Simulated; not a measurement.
# RhBi: results and run times by method

The system is a crystal of composition RhBi. A relaxation of cell and atoms at the r²SCAN level (6 atoms, 6×6×8 k mesh) took 60 s, on 1 thread of an AMD EPYC 9R45 (Zen 5).

Starting cell: 6 atoms, space group P6/mmm, edges of 5.732, 5.732 and 4.480 Å, angles of 90°, 90° and 120°, 21.25 Å³ per atom. Relaxation of cell and atoms, computed with an electronic-structure code. Further output: fields on a grid. Settings: plane waves to 500 eV with PAW; a 6×6×8 k mesh; no spin polarisation. r²SCAN took 60 s on 1 thread of an AMD EPYC 9R45 (Zen 5). Result: relaxed volume 21.58 Å³/atom, no gap.

Starting cell: 2 atoms, space group P6/mmm, edges of 3.621, 3.621 and 4.321 Å, angles of 90°, 90° and 120°, 24.53 Å³ per atom. Relaxation of cell and atoms, run with an electronic-structure code. Settings: plane waves to 420 eV with PAW; a 6×6×5 k mesh; no spin polarisation. PBE took 14 s on 1 thread of an Arm Neoverse V1. Result: relaxed volume 23.04 Å³/atom, no gap.

The r²SCAN run was launched with `dft run input.yaml --threads 1 --pin off --max-ram 2560MiB --backend cpu --events-out ev --progress --plain --runs-dir out`.

Each time is the wall time of a single run on a shared host, where other jobs can slow it. The times of the program are those of a development build of December 2026. Results belong to these settings; their convergence is not shown here.
